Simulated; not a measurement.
# The cost of calculations on C4H6I2N2Ni

C4H6I2N2Ni has 15 atoms, and is taken here as neutral and with spin multiplicity 3, which need not be its ground state. A run at the RPA@PBE/def2-TZVP level (367 basis functions) finished in 11 s, on one NVIDIA H100 GPU and 2 threads of an AMD EPYC 7R13 (Zen 3), building on an earlier run.

Neighbour distances include: Ni–I 2.53 Å, Ni–N 1.94 Å, C–N 1.16 Å, C–C 1.45 Å. Single points, run with an electronic-structure code. Settings: unrestricted; no search from other starts.

| Method | Basis | Energy (hartree) | Correlation energy (hartree) | Dipole (D) | Wall time | Hardware | Notes |
| --- | --- | --- | --- | --- | --- | --- | --- |
| PBE-D4 | def2-TZVP (367 functions) | −2368.93533 | – | 9.20 | 7.0 s | 1 × NVIDIA H100 + 2 threads, AMD EPYC 7R13 (Zen 3) | core potential; started from an earlier run; also forces |
| B97M-V | def2-TZVP (367 functions) | −2369.14963 | – | – | 13 s | 1 × NVIDIA H100 + 2 threads, AMD EPYC 7R13 (Zen 3) | core potential; started from an earlier run |
| r²SCAN-D4 | def2-TZVP (367 functions) | −2369.59128 | – | – | 9.0 s | 1 × NVIDIA H100 + 2 threads, AMD EPYC 7R13 (Zen 3) | core potential; started from an earlier run |
| HF | STO-3G (108 functions) | −15452.31034 | – | – | 40 s | 2 threads, AMD EPYC 7R13 (Zen 3) |  |
| CAM-B3LYP-D4 | def2-TZVP (367 functions) | −2369.48401 | – | – | 12 s | 1 × NVIDIA H100 + 2 threads, AMD EPYC 7R13 (Zen 3) | core potential; started from an earlier run |
| PBE0-D4 | def2-TZVP (367 functions) | −2368.98779 | – | – | 20 s | 1 × NVIDIA H100 + 2 threads, AMD EPYC 7R13 (Zen 3) | core potential; started from an earlier run |
| MP2 | def2-TZVP (367 functions) | −2366.85883 | −2.55660 | – | 11 s | 1 × NVIDIA H100 + 2 threads, AMD EPYC 7R13 (Zen 3) | 19 frozen orbitals; core potential; started from an earlier run |
| RPA@PBE | def2-TZVP (367 functions) | −2367.73701 | −3.71273 | – | 11 s | 1 × NVIDIA H100 + 2 threads, AMD EPYC 7R13 (Zen 3) | 19 frozen orbitals; core potential; started from an earlier run |

No ratio to PBE-D4/def2-TZVP is drawn for the higher levels, since the runs differ in settings. ⟨S²⟩ of the unrestricted determinant reaches 3.02, against 2.00 for a pure spin state.

The RPA@PBE/def2-TZVP run was launched with `dft run in.yaml --threads 2 --pin off --events-out ev --progress --plain --max-ram 32768MiB --backend cuda --devices 0, --max-vram 18GiB`.

Times are wall-clock times, each measured once on a shared host, where other jobs can slow it. Other jobs may have used the GPU too. The times of the program are those of a development build of December 2026. The results hold for the settings shown, and need not be converged.
